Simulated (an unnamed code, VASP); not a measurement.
# How long does r²SCAN take for B3Si?

The system is a crystal of composition B3Si. A relaxation of cell and atoms at the r²SCAN level (4 atoms, 8×8×8 k mesh) needed 9.0 min in VASP, with 1 MPI rank on an AMD EPYC 9R45 (Zen 5).

Starting cell: 4 atoms, space group I4/mmm, edges of 4.146 Å, angles of 135.6°, 135.6° and 64.7°, 8.61 Å³ per atom. Relaxation of cell and atoms, run with VASP 6.6.1. Settings: plane waves to 600 eV with PAW (B, Si); an 8×8×8 k mesh; no spin polarisation. r²SCAN took 9.0 min with 1 MPI rank on an AMD EPYC 9R45 (Zen 5). Result: relaxed volume 7.66 Å³/atom, no gap.

The time of r²SCAN includes a first step with PBE, which took 13 s.

Starting cell: 4 atoms, space group I4/mmm, edges of 4.321 Å, angles of 133.1°, 133.1° and 68.5°, 10.56 Å³ per atom. Relaxation of cell and atoms, computed with the unnamed code. Settings: plane waves to 420 eV with PAW; an 8×8×8 k mesh; no spin polarisation; PBE. Result: relaxed volume 7.83 Å³/atom, no gap.

Each step of the r²SCAN run was launched with `mpirun -np 1 vasp_std > vasp.out`.

Each time is the wall time of a single run on a host shared with other jobs, which makes it rough. The results hold for the settings shown, and need not be converged.
